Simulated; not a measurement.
# The cost of calculations on InGeSiH2

InGeSiH2 (SMILES [SiH2]=[Ge+][In]) has 5 atoms, and is taken here with a charge of +1 and with spin multiplicity 3, which need not be its ground state. A run at the CCSD(T)/def2-TZVP level (147 basis functions) needed 8.3 min, on 1 thread of an Arm Neoverse N1. Every run below took under ten minutes.

Neighbour distances: In–Ge 2.97 Å, Ge–Si 2.32 Å, Si–H 1.47 to 1.49 Å. Single points, run with an electronic-structure code. Settings: unrestricted. Each run used 1 thread of an Arm Neoverse N1.

| Method | Basis | Energy (hartree) | Wall time | Notes |
| --- | --- | --- | --- | --- |
| r²SCAN-D4 | def2-SVP (86 functions) | −2557.23250 | 11 s | no search from other starts; core potential |
| HF | STO-3G (56 functions) | −8021.17788 | 9.3 s |  |

No cost ratio is given, since the runs differ in settings.

Another geometry was used too. Neighbour distances: In–Ge 3.00 Å, Ge–Si 2.36 Å, Si–H 1.49 to 1.50 Å. Single point, run with an electronic-structure code. Settings: def2-TZVP (147 functions); unrestricted; core potential. CCSD(T) (18 frozen orbitals) took 8.3 min on 1 thread of an Arm Neoverse N1. Result: energy −2555.05146 hartree, correlation energy −0.60022 hartree.

The CCSD(T)/def2-TZVP run was launched with `dft run input.yaml --threads 1 --pin off --max-ram 2610MiB --events-out events.jsonl --progress --plain --runs-dir runs`.

Times are wall-clock times, each measured once on a host shared with other jobs, which makes it rough. The times of the program are those of a development build of December 2026. Unless noted, its times include a search for a lower state from other starts. The results hold for the settings shown, and need not be converged.
